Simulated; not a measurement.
# C7HO5W at 5 levels of theory: results, times and hardware

C7HO5W has 14 atoms, and is taken here with a charge of −1 and with spin multiplicity 3, which need not be its ground state. A run at the MP2/def2-SVPD level (298 basis functions) took 44 s, on 4 threads of an Arm Neoverse V1, building on an earlier run. Every run below took under a minute.

Neighbour distances: W–C 2.05 to 2.13 Å, C–O 1.17 to 1.18 Å, C–C 1.25 Å, C–H 1.08 Å. Single points, run with an electronic-structure code. Settings: unrestricted; no search from other starts; core potential; started from an earlier run. Each one ran with 4 threads of an Arm Neoverse V1.
- BLYP-D4 (def2-SVP, 205 functions): 8.5 s; energy −710.05337 hartree
- PBE-D4 (def2-SVP, 205 functions): 8.0 s; energy −709.50500 hartree
- r²SCAN-D4 (def2-SVP, 205 functions): 18 s; energy −709.83084 hartree
- PBE0-D4 (def2-SVP, 205 functions): 12 s; energy −709.39395 hartree
- MP2 (def2-SVPD, 298 functions; 12 frozen orbitals): 44 s; energy −708.11299 hartree, correlation energy −2.25367 hartree

No ratio to PBE-D4/def2-SVP is drawn for r²SCAN-D4/def2-SVP, PBE0-D4/def2-SVP or MP2/def2-SVPD, because of different settings or a start from an earlier run. The highest filled level lies above zero in at least one run, where the extra charge is then held only by the finite basis.

The MP2/def2-SVPD run was launched with `dft run in.yaml --threads 4 --pin off --events-out ev --progress --plain --max-ram 6963MiB`.

Each time is the wall time of a single run on a host shared with other jobs, which makes it rough. The program was a development build of December 2026, and later builds may differ in speed. Results belong to these settings; their convergence is not shown here.
